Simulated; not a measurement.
C4H4BNOS at 3 levels of theory: results, times and hardware

C4H4BNOS (SMILES Bc1scnc1C=O) has 12 atoms, and is taken here as neutral and with spin multiplicity 1. A run at the CCSD(T)/def2-SVP level (136 basis functions) took 23 s, on 2 threads of an Intel Xeon 6975P-C (Granite Rapids). Every run below took under a minute.

Neighbour distances include: C–S 1.71 to 1.73 Å, C–O 1.20 Å, C–N 1.30 to 1.36 Å, C–C 1.40 to 1.49 Å. Single points, run with an electronic-structure code. Hardware for each run: 2 threads of an Intel Xeon 6975P-C (Granite Rapids).

Method   Basis                       Energy (hartree)  Correlation energy (hartree)  Wall time  Notes
MP2      def2-TZVPP (315 functions)  −706.73721        −1.31621                      16 s       12 frozen orbitals
CCSD(T)  def2-SVP (136 functions)    −706.08003        −1.15160                      23 s       12 frozen orbitals

No ratio is drawn from the two times, since the runs differ in settings.

Another geometry was used too. Neighbour distances include: C–S 1.73 to 1.74 Å, C–O 1.20 Å, C–N 1.28 to 1.36 Å, C–C 1.39 to 1.47 Å. Single point, run with an electronic-structure code. Settings: def2-SVP (136 functions); no search from other starts. r²SCAN-D4 took 2.4 s on 2 threads of an Intel Xeon 6975P-C (Granite Rapids). Result: energy −707.26233 hartree, HOMO–LUMO gap 2.47 eV.

The CCSD(T)/def2-SVP run was launched with:
    dft run input.yaml --threads 2 --pin off --max-ram 5220MiB --events-out events.jsonl --progress --plain --runs-dir runs

Times are wall-clock times, each measured once on a shared host, where other jobs can slow it. The program was a development build of December 2026, and later builds may differ in speed. Unless noted, its times include a search for a lower state from other starts. The results hold for the settings shown, and need not be converged.
